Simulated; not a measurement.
# The cost of calculations on Mo6

Mo6 has 6 atoms, and is taken here as neutral and with spin multiplicity 1. A run at the RPA@PBE/def2-TZVP level (240 basis functions) needed 18 s, on 4 threads of an Arm Neoverse V2, building on an earlier run.

Neighbour distances: Mo–Mo 2.19 to 3.52 Å. Single points, computed with an electronic-structure code. Settings: no search from other starts. Hardware for each run: 4 threads of an Arm Neoverse V2.

| Method | Basis | Energy (hartree) | Correlation energy (hartree) | HOMO–LUMO gap (eV) | Dipole (D) | Wall time | Notes |
| --- | --- | --- | --- | --- | --- | --- | --- |
| BLYP-D4 | def2-TZVP (240 functions) | −409.16465 | – | 0.52 | – | 7.5 s | core potential; started from an earlier run |
| PBE-D4 | def2-TZVP (240 functions) | −409.49065 | – | 0.63 | 0.16 | 6.5 s | core potential; started from an earlier run; also forces |
| r²SCAN-D4 | def2-TZVP (240 functions) | −409.43210 | – | 0.84 | – | 14 s | core potential; started from an earlier run |
| HF | STO-3G (162 functions) | −23615.21488 | – | 7.82 | – | 25 s |  |
| HSE06-D4 | def2-TZVP (240 functions) | −409.09868 | – | 1.25 | – | 9.5 s | core potential; started from an earlier run |
| PBE0-D4 | def2-TZVP (240 functions) | −409.09448 | – | 1.97 | – | 14 s | core potential; started from an earlier run |
| MP2 | def2-TZVP (240 functions) | −408.00721 | −3.44543 | – | – | 49 s | no frozen orbitals; core potential; started from an earlier run |
| RPA@PBE | def2-TZVP (240 functions) | −408.38303 | −3.96084 | – | – | 18 s | no frozen orbitals; core potential; started from an earlier run |

No ratio to PBE-D4/def2-TZVP is drawn for the higher levels, since the runs differ in settings.

The RPA@PBE/def2-TZVP run was launched with `dft run in.yaml --threads 4 --pin off --events-out ev --progress --plain --max-ram 4787MiB`.

Each time is the wall time of a single run on a host shared with other jobs, which makes it rough. The times of the program are those of a development build of December 2026. The results hold for the settings shown, and need not be converged.
